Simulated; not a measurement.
# Zr5Ga4: results and run times by method

The system is a crystal of composition Zr5Ga4. A run at the r²SCAN level (18 atoms, 5×5×6 k mesh) needed 84 s, on 1 thread of an Intel Xeon 6975P-C (Granite Rapids).

Cell: 18 atoms, space group P6_3/mcm, edges of 8.376, 8.376 and 5.755 Å, angles of 90°, 90° and 120°, 19.43 Å³ per atom. Single points with forces, stress, populations and field gradients, run with an electronic-structure code. Settings: no spin polarisation. Hardware for each run: 1 thread of an Intel Xeon 6975P-C (Granite Rapids).
- PBE (plane waves to 420 eV with PAW; 4×4×5 mesh): 31 s; no gap, pressure 1.0 GPa, largest force 0.098 eV/Å
- r²SCAN (plane waves to 500 eV with PAW; 5×5×6 mesh): 84 s; no gap, pressure 0.0 GPa, largest force 0.034 eV/Å

No cost ratio is given, since the runs differ in settings.

The r²SCAN run was launched with `dft run input.yaml --threads 1 --pin off --max-ram 2560MiB --backend cpu --events-out ev --progress --plain --runs-dir out`.

Each time is the wall time of a single run on a shared host, where other jobs can slow it. The times of the program are those of a development build of December 2026. Results belong to these settings; their convergence is not shown here.
